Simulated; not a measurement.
# Timings for Si8As: PBE, PBE0 and more

Si8As has 9 atoms, and is taken here with a charge of −1 and with spin multiplicity 3, which need not be its ground state. A run at the PBE0-D4/def2-SVP level (176 basis functions) needed 29 s, on 4 threads of an Arm Neoverse V2. Every run below took under five minutes.

Neighbour distances: Si–As 2.48 to 2.63 Å, Si–Si 2.32 to 2.71 Å. Single points, run with an electronic-structure code. Settings: def2-SVP (176 functions); unrestricted; no search from other starts. Each one ran with 4 threads of an Arm Neoverse V2.
- PBE-D4 (started from an earlier run): 23 s; energy −4549.43751 hartree
- r²SCAN-D4 (started from an earlier run): 71 s; energy −4550.68284 hartree
- PBE0-D4: 29 s; energy −4549.67682 hartree

No ratio to PBE-D4 is drawn for r²SCAN-D4 or PBE0-D4, because of different settings or a start from an earlier run. The highest filled level lies above zero in at least one run, where the extra charge is then held only by the finite basis.

The PBE0-D4 run was launched with `dft run in.yaml --threads 4 --pin off --events-out ev --progress --plain --max-ram 4787MiB`.

Times are wall-clock times, each measured once on a shared host, where other jobs can slow it. The times of the program are those of a development build of December 2026. The results hold for the settings shown, and need not be converged.
